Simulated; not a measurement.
# The cost of calculations on InHSeO

InHSeO (SMILES [OH][In+][Se-]) has 4 atoms, and is taken here as neutral and with spin multiplicity 1. A run at the CCSD(T)/def2-TZVPP level (143 basis functions) needed 80 s, on 1 thread of an Arm Neoverse V2. Every run below took under five minutes.

Neighbour distances: In–Se 2.34 Å, In–O 1.99 Å, O–H 0.97 Å. Single points, computed with an electronic-structure code. Settings: core potential. Each run used 1 thread of an Arm Neoverse V2.

| Method | Basis | Energy (hartree) | Correlation energy (hartree) | HOMO–LUMO gap (eV) | Dipole (D) | Wall time | Notes |
| --- | --- | --- | --- | --- | --- | --- | --- |
| PBE0 | def2-TZVPD (162 functions) | −2667.23621 | – | 4.03 | 3.20 | 7.8 s | also forces |
| CCSD(T) | def2-TZVPP (143 functions) | −2665.38977 | −0.80778 | – | – | 80 s | 14 frozen orbitals |

No cost ratio is given, since the runs differ in settings.

Another geometry was used too. Neighbour distances: In–Se 2.42 Å, In–O 1.96 Å, O–H 0.95 Å. Single point, run with an electronic-structure code. Settings: def2-SVP (77 functions); no search from other starts; core potential. r²SCAN-D4 took 2.0 s on 1 thread of an Arm Neoverse V2. Result: energy −2667.21616 hartree.

The CCSD(T)/def2-TZVPP run was launched with `dft run input.yaml --threads 1 --pin off --max-ram 2610MiB --events-out events.jsonl --progress --plain --runs-dir runs`.

Times are wall-clock times, each measured once on a shared host, where other jobs can slow it. The program was a development build of December 2026, and later builds may differ in speed. Unless noted, its times include a search for a lower state from other starts. The results hold for the settings shown, and need not be converged.
